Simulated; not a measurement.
# The cost of calculations on CH6AlBSSe

CH6AlBSSe (SMILES B[Se][CH2][AlH][SH]) has 11 atoms, and is taken here as neutral and with spin multiplicity 1. A run at the CCSD(T)/def2-TZVPP level (278 basis functions) took 5.9 min, on 4 threads of an Arm Neoverse V1. Every run below took under ten minutes.

Neighbour distances include: C–Se 1.96 Å, B–Se 1.88 Å, Al–S 2.20 Å, Al–C 1.97 Å. Single points, run with an electronic-structure code. Each one ran with 4 threads of an Arm Neoverse V1.

| Method | Basis | Energy (hartree) | Correlation energy (hartree) | HOMO–LUMO gap (eV) | Dipole (D) | Wall time | Notes |
| --- | --- | --- | --- | --- | --- | --- | --- |
| PBE-D4 | def2-TZVPP (278 functions) | −3108.07390 | – | 3.40 | 2.20 | 4.0 s | also forces |
| r²SCAN-D4 | def2-TZVPP (278 functions) | −3108.73311 | – | 3.89 | 2.17 | 8.0 s | also forces |
| PBE0-D4 | def2-TZVPP (278 functions) | −3108.22197 | – | 5.42 | – | 6.0 s |  |
| ωB97M-V | def2-TZVPP (278 functions) | −3108.62155 | – | 9.46 | 2.14 | 20 s | also forces |
| ωB97X-V | def2-TZVPP (278 functions) | −3108.49990 | – | 9.80 | – | 14 s |  |
| B2PLYP | def2-TZVPP (278 functions) | −3108.14646 | – | – | – | 10 s | 21 frozen orbitals |
| MP2 | def2-QZVPP (523 functions) | −3106.65693 | −1.15529 | – | – | 37 s | 21 frozen orbitals |
| CCSD(T) | def2-TZVPP (278 functions) | −3106.33670 | −0.90340 | – | – | 5.9 min | 21 frozen orbitals |

On like hardware and at like settings, r²SCAN-D4/def2-TZVPP took about 2.0 times as long as PBE-D4/def2-TZVPP, and ωB97M-V/def2-TZVPP about 5.1 times. No ratio to PBE-D4/def2-TZVPP is drawn for the other higher levels, since the runs differ in settings.

The CCSD(T)/def2-TZVPP run was launched with `dft run in.yaml --threads 4 --pin off --events-out ev --progress --plain --max-ram 10444MiB`.

Times are wall-clock times, each measured once on a host shared with other jobs, which makes it rough. The program was a development build of December 2026, and later builds may differ in speed. Unless noted, its times include a search for a lower state from other starts. Results belong to these settings; their convergence is not shown here.
